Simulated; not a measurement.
# What PBE and CCSD(T) cost for NaSiNH5

NaSiNH5 has 8 atoms, and is taken here with a charge of +1 and with spin multiplicity 1. A run at the CCSD(T)/def2-TZVPP level (175 basis functions) took 10 s, on 2 threads of an AMD EPYC 9R45 (Zen 5).

Neighbour distances: Na–Si 2.87 Å, Si–N 1.96 Å, Si–H 1.50 Å, N–H 1.02 Å. Single points, computed with an electronic-structure code. Settings: def2-TZVPP (175 functions). Each one ran with 2 threads of an AMD EPYC 9R45 (Zen 5).

| Method | Energy (hartree) | Correlation energy (hartree) | HOMO–LUMO gap (eV) | Wall time | Notes |
| --- | --- | --- | --- | --- | --- |
| PBE-D4 | −509.04899 | – | – | 0.65 s |  |
| r²SCAN-D4 | −509.29648 | – | – | 1.1 s |  |
| B3LYP-D4 | −509.43319 | – | – | 1.1 s |  |
| PBE0-D4 | −509.09995 | – | 5.39 | 0.90 s |  |
| ωB97M-V | −509.31650 | – | – | 2.8 s |  |
| CCSD(T) | −508.58315 | −0.56863 | – | 10 s | 7 frozen orbitals |

At the same numerical settings on the same kind of machine, ωB97M-V took about 2.4 times as long as r²SCAN-D4, and CCSD(T) about 8.7 times. No ratio to r²SCAN-D4 is drawn for PBE0-D4, because of a very short run.

The CCSD(T) run was launched with `dft run in.yaml --threads 2 --pin off --events-out ev --progress --plain --max-ram 4352MiB`.

Each time is the wall time of a single run on a shared host, where other jobs can slow it. The program was a development build of December 2026, and later builds may differ in speed. Unless noted, its times include a search for a lower state from other starts. The results hold for the settings shown, and need not be converged.
